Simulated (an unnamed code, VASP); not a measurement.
# How long does r²SCAN take for Rh3Se8?

The system is a crystal of composition Rh3Se8. A run at the r²SCAN level (11 atoms, 3×3×3 k mesh) took 8.1 min in VASP, with 1 MPI rank on an AMD EPYC 7R13 (Zen 3).

Starting cell: 11 atoms, space group R-3, edges of 6.051 Å, angles of 91.1°, 20.13 Å³ per atom. Relaxation of cell and atoms, run with the unnamed code. Settings: plane waves to 420 eV with PAW; a 6×6×6 k mesh; no spin polarisation; PBE. Result: relaxed volume 20.13 Å³/atom, no gap.

Another cell: 11 atoms, space group R-3, edges of 6.006 Å, angles of 91°, 19.69 Å³ per atom. Single point with forces, stress, populations and fields on a grid, run with VASP 6.6.1. Settings: plane waves to 550 eV with PAW (Rh_pv, Se); a 3×3×3 k mesh; spin-polarised. r²SCAN took 8.1 min with 1 MPI rank on an AMD EPYC 7R13 (Zen 3). Result: no gap, pressure −0.3 GPa, largest force 0.400 eV/Å.

The time of r²SCAN includes a first step with PBE, which took 2.2 min.

Each step of the r²SCAN run was launched with `mpirun -np 1 vasp_std > vasp.out`.

Each time is the wall time of a single run on a host shared with other jobs, which makes it rough. The unnamed code was a development build of December 2026. The results hold for the settings shown, and need not be converged.
